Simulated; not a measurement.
# Timings for C2H10GeOSi: HF and r²SCAN

C2H10GeOSi (SMILES [SiH3]OC[CH2][GeH3]) has 15 atoms, and is taken here as neutral and with spin multiplicity 1. A run at the r²SCAN-D4/def2-SVP level (142 basis functions) took 2.1 s, on 4 threads of an Arm Neoverse V1. Every run below took under ten seconds.

Neighbour distances include: Ge–C 1.98 Å, Si–O 1.63 Å, C–O 1.41 Å, C–C 1.52 Å. Single points, computed with an electronic-structure code. Hardware for each run: 4 threads of an Arm Neoverse V1.
- r²SCAN-D4 (def2-SVP, 142 functions; no search from other starts): 2.1 s; energy −2523.35725 hartree
- HF (STO-3G, 52 functions): 0.22 s; energy −2491.87056 hartree

No cost ratio is given, since the runs differ in settings.

The r²SCAN-D4/def2-SVP run was launched with `dft run input.yaml --threads 4 --pin off --max-ram 7830MiB --events-out events.jsonl --progress --plain --runs-dir runs`.

Each time is the wall time of a single run on a host shared with other jobs, which makes it rough. The times of the program are those of a development build of December 2026. Unless noted, its times include a search for a lower state from other starts. The results hold for the settings shown, and need not be converged.
